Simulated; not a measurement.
# The cost of calculations on In2S3

In2S3 has 5 atoms, and is taken here as neutral and with spin multiplicity 1. A run at the CCSD(T)/def2-TZVP level (211 basis functions) finished in 90 s, on 4 threads of an Intel Xeon Platinum 8259CL (Cascade Lake), building on an earlier run. Every run below took under five minutes.

Neighbour distances: In–S 2.23 to 2.77 Å, S–S 2.22 Å. Single points, computed with an electronic-structure code. Settings: def2-TZVP (211 functions); no search from other starts; core potential; started from an earlier run. Each one ran with 4 threads of an Intel Xeon Platinum 8259CL (Cascade Lake).
- PBE-D4 (also forces): 3.1 s; energy −1574.52307 hartree, HOMO–LUMO gap 1.78 eV, dipole 6.51 D
- r²SCAN-D4: 4.6 s; energy −1575.07035 hartree, HOMO–LUMO gap 2.12 eV
- B3LYP-D4: 4.1 s; energy −1575.20113 hartree, HOMO–LUMO gap 3.06 eV
- LC-ωPBE: 3.6 s; energy −1574.67514 hartree, HOMO–LUMO gap 7.79 eV
- PBE0-D4: 4.3 s; energy −1574.59883 hartree, HOMO–LUMO gap 3.48 eV
- CCSD(T) (23 frozen orbitals): 90 s; energy −1572.28040 hartree, correlation energy −1.12524 hartree

No ratio to PBE-D4 is drawn for the higher levels, since the runs differ in settings.

The CCSD(T) run was launched with `dft run in.yaml --threads 4 --pin off --events-out ev --progress --plain --max-ram 4787MiB`.

Each time is the wall time of a single run on a host shared with other jobs, which makes it rough. The times of the program are those of a development build of December 2026. Results belong to these settings; their convergence is not shown here.
